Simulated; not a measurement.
# Timings for TiSn3O8: PBEsol and HSE06

The system is a crystal of composition TiSn3O8. A run at the HSE06 level (12 atoms, 4×4×4 k mesh) finished in 2.9 min, on 4 threads of an AMD EPYC 7R43 (Zen 3). Every run below took under five minutes.

Cell: 12 atoms, space group C2/m, edges of 4.734, 5.670 and 5.670 Å, angles of 112.4°, 90° and 90°, 11.72 Å³ per atom. Single points with forces, stress and bands on a path, run with an electronic-structure code. Settings: plane waves to 420 eV with PAW; no spin polarisation.

| Method | k mesh | Gap (eV) | Pressure (GPa) | Largest force (eV/Å) | Wall time | Hardware |
| --- | --- | --- | --- | --- | --- | --- |
| PBEsol | 6×6×6 | 1.93 | 0.0 | 0.001 | 46 s | 4 threads, Intel Xeon at 2.5 GHz (Skylake/Cascade Lake) |
| HSE06 | 4×4×4 | 3.79 | −2.7 | 0.144 | 2.9 min | 4 threads, AMD EPYC 7R43 (Zen 3) |

No cost ratio is given, since the runs differ in hardware and settings.

The HSE06 run was launched with `dft run input.yaml --threads 4 --pin off --max-ram 10240MiB --backend cpu --events-out ev --progress --plain --runs-dir out`.

Times are wall-clock times, each measured once on a shared host, where other jobs can slow it. The program was a development build of December 2026, and later builds may differ in speed. Gaps are read on the k mesh, which can miss the band edges. The results hold for the settings shown, and need not be converged.
